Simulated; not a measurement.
# How long does PBE0 take for C3H8Al?

C3H8Al has 12 atoms, and is taken here with a charge of −1 and with spin multiplicity 1. A run at the PBE0/def2-TZVPD level (226 basis functions) finished in 11 s, on 2 threads of an AMD EPYC (Zen 3). Every run below took under a minute.

Neighbour distances: Al–C 1.97 to 1.98 Å, C–C 1.53 Å, C–H 1.09 to 1.10 Å. Single point with forces, run with an electronic-structure code. Settings: x2c-TZVPPall (247 functions). B3LYP5 took 2.0 s on 4 threads of an AMD EPYC 9R45 (Zen 5). Result: energy −361.95569 hartree.

Another geometry was used too. Neighbour distances: Al–C 1.98 to 1.99 Å, C–C 1.53 Å, C–H 1.10 to 1.11 Å. Single point, run with an electronic-structure code. Settings: def2-TZVPD (226 functions); no search from other starts. PBE0 took 11 s on 2 threads of an AMD EPYC (Zen 3). Result: energy −361.32435 hartree.

The PBE0/def2-TZVPD run was launched with `dft run input.yaml --threads 2 --pin off --max-ram 4350MiB --events-out events.jsonl --progress --plain --runs-dir runs`.

Times are wall-clock times, each measured once on a host shared with other jobs, which makes it rough. The times of the program are those of a development build of December 2026. Unless noted, its times include a search for a lower state from other starts. Results belong to these settings; their convergence is not shown here.
